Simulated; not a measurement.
# C4H3FN2O2 at 2 levels of theory: results, times and hardware

C4H3FN2O2 (SMILES O=COc1[nH]ncc1F) has 12 atoms, and is taken here as neutral and with spin multiplicity 1. A run at the r²SCAN-D4/def2-SVP level (141 basis functions) took 1.8 s, on 4 threads of an Arm Neoverse V1. Every run below took under ten seconds.

Neighbour distances include: C–F 1.33 Å, C–O 1.20 to 1.37 Å, N–N 1.33 Å, C–N 1.32 to 1.35 Å. Single points, computed with an electronic-structure code. Each one ran with 4 threads of an Arm Neoverse V1.

| Method | Basis | Energy (hartree) | Wall time | Notes |
| --- | --- | --- | --- | --- |
| r²SCAN-D4 | def2-SVP (141 functions) | −513.34015 | 1.8 s | no search from other starts |
| HF | STO-3G (48 functions) | −504.49763 | 0.22 s |  |

No cost ratio is given, since the runs differ in settings.

The r²SCAN-D4/def2-SVP run was launched with `dft run input.yaml --threads 4 --pin off --max-ram 7830MiB --events-out events.jsonl --progress --plain --runs-dir runs`.

Each time is the wall time of a single run on a host shared with other jobs, which makes it rough. The program was a development build of December 2026, and later builds may differ in speed. Unless noted, its times include a search for a lower state from other starts. The results hold for the settings shown, and need not be converged.
